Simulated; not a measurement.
# Timings for C3H10OSi: PBE0-DH and RPA@HF

C3H10OSi (SMILES CCOC[SiH3]) has 15 atoms, and is taken here as neutral and with spin multiplicity 3, which need not be its ground state. A run at the RPA@HF/def2-TZVP level (221 basis functions) took 24 s, on 4 threads of an Arm Neoverse V2. Every run below took under a minute.

Neighbour distances include: Si–C 1.89 Å, C–O 1.41 Å, C–C 1.51 Å, Si–H 1.49 Å. Single point, run with an electronic-structure code. Settings: def2-SVP (124 functions); unrestricted; density fitting. PBE0-DH (9 frozen orbitals) took 5.0 s on 4 threads of an Arm Neoverse V2. Result: energy −484.12039 hartree.

Another geometry was used too. Neighbour distances include: Si–C 1.76 Å, C–O 1.28 to 1.55 Å, C–C 1.56 Å, Si–H 1.47 to 1.58 Å. No bond of normal length joins C3H8OSi, H and H, which come within 1.35 Å. The geometry need not be a minimum. Single point, computed with an electronic-structure code. Settings: def2-TZVP (221 functions); unrestricted. RPA@HF (9 frozen orbitals) took 24 s on 4 threads of an Arm Neoverse V2. Result: energy −483.93716 hartree, correlation energy −1.05447 hartree.

The RPA@HF/def2-TZVP run was launched with `dft run in.yaml --threads 4 --pin off --events-out ev --progress --plain --max-ram 10444MiB`.

Times are wall-clock times, each measured once on a shared host, where other jobs can slow it. The times of the program are those of a development build of December 2026. Unless noted, its times include a search for a lower state from other starts. Results belong to these settings; their convergence is not shown here.
